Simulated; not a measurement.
# B8P8H22 at 2 levels of theory: results, times and hardware

B8P8H22 has 38 atoms, and is taken here with a charge of −1 and with spin multiplicity 2. A run at the PBE0-D4/def2-TZVP level (676 basis functions) needed 17 s, on one NVIDIA H100 GPU and 2 threads of an AMD EPYC 7R13 (Zen 3). Every run below took under a minute.

Neighbour distances: B–P 1.95 to 1.99 Å, P–H 1.43 Å, B–H 1.22 to 1.23 Å. Single points, computed with an electronic-structure code. Settings: def2-TZVP (676 functions); unrestricted; no search from other starts; density fitting. Hardware for each run: one NVIDIA H100 GPU and 2 threads of an AMD EPYC 7R13 (Zen 3).
- PBE-D4 (started from an earlier run): 17 s; energy −2941.74270 hartree
- PBE0-D4: 17 s; energy −2942.04769 hartree

No cost ratio is given, since the runs differ in settings. The highest filled level lies above zero in at least one run, where the extra charge is then held only by the finite basis. A busy host probably lengthened the run of PBE0-D4.

The PBE0-D4 run was launched with `dft run in.yaml --threads 2 --pin off --events-out ev --progress --plain --max-ram 32768MiB --backend cuda --devices 0, --max-vram 18GiB`.

Times are wall-clock times, each measured once on a shared host, where other jobs can slow it. Other jobs may have used the GPU too. The times of the program are those of a development build of December 2026. Results belong to these settings; their convergence is not shown here.
